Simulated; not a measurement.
# Timings for Al3Cl3: PBE, CCSD(T) and more

Al3Cl3 has 6 atoms, and is taken here as neutral and with spin multiplicity 1. A run at the CCSD(T)/def2-TZVPP level (252 basis functions) finished in 2.3 min, on 4 threads of an Arm Neoverse V1, building on an earlier run. Every run below took under five minutes.

Neighbour distances: Al–Cl 2.11 to 2.52 Å, Al–Al 2.57 to 2.77 Å. Single points, run with an electronic-structure code. Settings: no search from other starts.

| Method | Basis | Energy (hartree) | Correlation energy (hartree) | HOMO–LUMO gap (eV) | Wall time | Hardware | Notes |
| --- | --- | --- | --- | --- | --- | --- | --- |
| PBE-D4 | def2-TZVP (222 functions) | −2107.19509 | – | 1.81 | 2.7 s | 4 threads, Arm Neoverse V1 | started from an earlier run |
| B97M-V | def2-TZVP (222 functions) | −2107.61534 | – | 2.04 | 10 s | 4 threads, Arm Neoverse V1 | started from an earlier run |
| r²SCAN-D4 | def2-TZVP (222 functions) | −2107.97837 | – | 1.99 | 6.5 s | 4 threads, Arm Neoverse V2 | started from an earlier run |
| HF | STO-3G (54 functions) | −2080.98428 | – | 9.92 | 0.25 s | 4 threads, Arm Neoverse V1 |  |
| PBE0-D4 | def2-TZVP (222 functions) | −2107.36214 | – | 3.20 | 6.0 s | 4 threads, Arm Neoverse V1 | started from an earlier run |
| r²SCAN0-D4 | def2-TZVP (222 functions) | −2107.95093 | – | 3.30 | 9.0 s | 4 threads, Arm Neoverse V1 | started from an earlier run |
| PBE-QIDH | def2-TZVP (222 functions) | −2106.82524 | – | – | 8.0 s | 4 threads, Arm Neoverse V1 | 30 frozen orbitals; started from an earlier run |
| MP2 | def2-TZVP (222 functions) | −2105.24900 | −0.76299 | – | 3.9 s | 4 threads, Arm Neoverse V1 | 30 frozen orbitals; started from an earlier run |
| RPA@PBE | def2-TZVP (222 functions) | −2105.69865 | −1.28608 | – | 5.5 s | 4 threads, Arm Neoverse V1 | 30 frozen orbitals; started from an earlier run |
| CCSD(T) | def2-TZVPP (252 functions) | −2105.36652 | −0.87990 | – | 2.3 min | 4 threads, Arm Neoverse V1 | 30 frozen orbitals; started from an earlier run |

No ratio to PBE-D4/def2-TZVP is drawn for the higher levels, because of different hardware or settings or a start from an earlier run.

The CCSD(T)/def2-TZVPP run was launched with `dft run in.yaml --threads 4 --pin off --events-out ev --progress --plain --max-ram 4787MiB`.

Each time is the wall time of a single run on a shared host, where other jobs can slow it. The program was a development build of December 2026, and later builds may differ in speed. The results hold for the settings shown, and need not be converged.
